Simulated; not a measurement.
# CH8GeN at 2 levels of theory: results, times and hardware

CH8GeN has 11 atoms, and is taken here with a charge of +1 and with spin multiplicity 1. A run at the r²SCAN-D4/def2-SVP level (100 basis functions) needed 1.7 s, on 2 threads of an Arm Neoverse V1. Every run below took under ten seconds.

Neighbour distances include: Ge–N 2.17 Å, C–N 1.48 Å, Ge–H 1.62 Å, N–H 1.02 Å. No bond of normal length joins CH6GeN, H and H, which come within 0.83 Å. Single points, run with an electronic-structure code. Each run used 2 threads of an Arm Neoverse V1.

| Method | Basis | Energy (hartree) | Wall time | Notes |
| --- | --- | --- | --- | --- |
| r²SCAN-D4 | def2-SVP (100 functions) | −2173.95595 | 1.7 s | no search from other starts |
| HF | STO-3G (36 functions) | −2147.30487 | 0.16 s |  |

No ratio is drawn from the two times, since the runs differ in settings.

The r²SCAN-D4/def2-SVP run was launched with `dft run input.yaml --threads 2 --pin off --max-ram 4350MiB --events-out events.jsonl --progress --plain --runs-dir runs`.

Times are wall-clock times, each measured once on a host shared with other jobs, which makes it rough. The times of the program are those of a development build of December 2026. Unless noted, its times include a search for a lower state from other starts. Results belong to these settings; their convergence is not shown here.
